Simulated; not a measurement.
# What PBE and r²SCAN cost for CsC16

The system is a crystal of composition CsC16. A run at the r²SCAN level (17 atoms, 12×12×4 k mesh) finished in 4.3 min, on 1 thread of an Arm Neoverse V2.

Cell: 17 atoms, space group P6/mmm, edges of 4.944, 4.944 and 9.474 Å, angles of 90°, 90° and 120°, 11.80 Å³ per atom. Single points with forces, stress, bands on a path, DOS, populations and fields on a grid, computed with an electronic-structure code. Settings: a 12×12×4 k mesh; no spin polarisation. Each one ran with 1 thread of an Arm Neoverse V2.

| Method | Basis | Gap (eV) | Pressure (GPa) | Largest force (eV/Å) | Wall time |
| --- | --- | --- | --- | --- | --- |
| PBE-D3(BJ) | PAW, 420 eV | none | 0.0 | 0.001 | 2.5 min |
| PBEsol | PAW, 420 eV | none | −0.9 | 0.028 | 2.5 min |
| r²SCAN | PAW, 500 eV | none | −1.3 | 0.027 | 4.3 min |

No ratio to PBE-D3(BJ) is drawn for r²SCAN, since the runs differ in settings.

The r²SCAN run was launched with `dft run input.yaml --threads 1 --pin off --max-ram 2560MiB --backend cpu --events-out ev --progress --plain --runs-dir out`.

Each time is the wall time of a single run on a host shared with other jobs, which makes it rough. The program was a development build of December 2026, and later builds may differ in speed. The results hold for the settings shown, and need not be converged.
